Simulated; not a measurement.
# CH6AlMgN: results and run times by method

CH6AlMgN has 10 atoms, and is taken here as neutral and with spin multiplicity 1. A run at the r²SCAN-D4/def2-SVP level (94 basis functions) took 2.0 s, on 2 threads of an Arm Neoverse V1. Every run below took under ten seconds.

Neighbour distances include: Mg–Al 2.76 Å, Al–N 1.86 Å, Al–C 1.98 Å, Mg–N 2.00 Å. Single points, computed with an electronic-structure code. Hardware for each run: 2 threads of an Arm Neoverse V1.
- r²SCAN-D4 (def2-SVP, 94 functions; no search from other starts): 2.0 s; energy −538.62603 hartree
- HF (STO-3G, 34 functions): 0.14 s; energy −530.76125 hartree

No ratio is drawn from the two times, since the runs differ in settings.

The r²SCAN-D4/def2-SVP run was launched with `dft run input.yaml --threads 2 --pin off --max-ram 4350MiB --events-out events.jsonl --progress --plain --runs-dir runs`.

Times are wall-clock times, each measured once on a host shared with other jobs, which makes it rough. The times of the program are those of a development build of December 2026. Unless noted, its times include a search for a lower state from other starts. The results hold for the settings shown, and need not be converged.
